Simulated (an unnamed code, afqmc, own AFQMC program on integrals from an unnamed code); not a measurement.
# The cost of calculations on CH5O2STi

CH5O2STi has 10 atoms, and is taken here as neutral and with spin multiplicity 4, which need not be its ground state. A run at the CCSD(T)/def2-TZVPP level (269 basis functions) finished in 1.9 min in the unnamed code, on one NVIDIA H100 GPU and 1 thread of an AMD EPYC 7R13 (Zen 3).

Neighbour distances include: Ti–S 2.55 Å, Ti–O 1.80 to 1.89 Å, C–S 1.80 Å, O–H 0.96 Å. Single points, run with the unnamed code. Settings: unrestricted. Each run used one NVIDIA H100 GPU and 1 thread of an AMD EPYC 7R13 (Zen 3).

| Method | Basis | Energy (hartree) | Correlation energy (hartree) | Wall time | Notes |
| --- | --- | --- | --- | --- | --- |
| PBE | def2-TZVP (205 functions) | −1438.75001 | – | 10 s |  |
| r²SCAN | def2-TZVP (205 functions) | −1439.20258 | – | 10 s |  |
| B3LYP | def2-TZVP (205 functions) | −1439.39372 | – | 9.0 s |  |
| PBE0 | def2-TZVP (205 functions) | −1438.80075 | – | 10 s |  |
| ωB97M-V | def2-TZVP (205 functions) | −1439.19512 | – | 25 s |  |
| B2PLYP | def2-TZVP (205 functions) | −1438.82967 | – | 14 s | 17 frozen orbitals |
| MP2 | def2-QZVPP (484 functions) | −1437.64998 | −0.98358 | 26 s | 17 frozen orbitals |
| CCSD(T) | def2-TZVPP (269 functions) | −1437.62465 | −0.99396 | 1.9 min | 17 frozen orbitals |

No ratio to PBE/def2-TZVP is drawn for the higher levels, because of different settings or searches for a lower state.

The geometry is the same as above. Single point, run with afqmc (an in-house AFQMC program). Settings: def2-SVP (116 functions); unrestricted; 31 correlated electrons; integrals made beforehand. AFQMC/CISD (phaseless, with the CISD trial state; statistical error 0.75 millihartree) result: energy −1436.91916 hartree.

The CCSD(T)/def2-TZVPP run was launched with `dft run in.yaml --threads 1 --pin off --events-out ev --progress --plain --max-ram 15360MiB --backend cuda --devices 0, --max-vram 18GiB`.

Times are wall-clock times, each measured once on a host shared with other jobs, which makes it rough. Other jobs may have used the GPU too. The times of the unnamed code are those of a development build of December 2026. Unless noted, its times include a search for a lower state from other starts. Results belong to these settings; their convergence is not shown here.
